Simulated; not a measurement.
How long does CCSDT(Q) take for TaSiH2?

TaSiH2 has 4 atoms, and is taken here as neutral and with spin multiplicity 6, which need not be its ground state. A run at the CCSDT(Q)/def2-SVP level (60 basis functions) finished in 2.1 min, on 1 thread of an Arm Neoverse V1. Every run below took under five minutes.

Neighbour distances: Ta–Si 2.40 Å, Si–H 1.50 Å. Single points, computed with an electronic-structure code. Settings: def2-SVP (60 functions); unrestricted; core potential. Hardware for each run: 1 thread of an Arm Neoverse V1.

Method    Energy (hartree)  Correlation energy (hartree)  Wall time  Notes
PBE       −347.29088        –                             19 s
r²SCAN    −347.41987        –                             49 s
HF        −346.25501        –                             3.2 s
B3LYP     −347.44744        –                             5.0 s
PBE0      −347.27998        –                             5.0 s
ωB97M-V   −347.28399        –                             30 s
PBE-QIDH  −346.98941        –                             6.5 s      9 frozen orbitals
MP2       −346.39979        −0.14479                      1.4 s      9 frozen orbitals; no search from other starts; also forces
RPA@PBE   −346.55939        −0.33662                      24 s       9 frozen orbitals
BCCD      −346.43218        −0.17717                      34 s       9 frozen orbitals
CCSD(T)   −346.43884        −0.18383                      37 s       9 frozen orbitals
CCSDT(Q)  −346.44067        −0.18566                      2.1 min    9 frozen orbitals

No ratio to PBE is drawn for the higher levels, because of different settings or searches for a lower state. CCSDT(Q) lies 1.83 millihartree below CCSD(T). The T1 diagnostic reaches 0.049, so coupled cluster is less dependable here than usual.

The CCSDT(Q) run was launched with:
    dft run in.yaml --threads 1 --pin off --events-out ev --progress --plain --max-ram 2393MiB

Times are wall-clock times, each measured once on a host shared with other jobs, which makes it rough. The program was a development build of December 2026, and later builds may differ in speed. Unless noted, its times include a search for a lower state from other starts. Results belong to these settings; their convergence is not shown here.
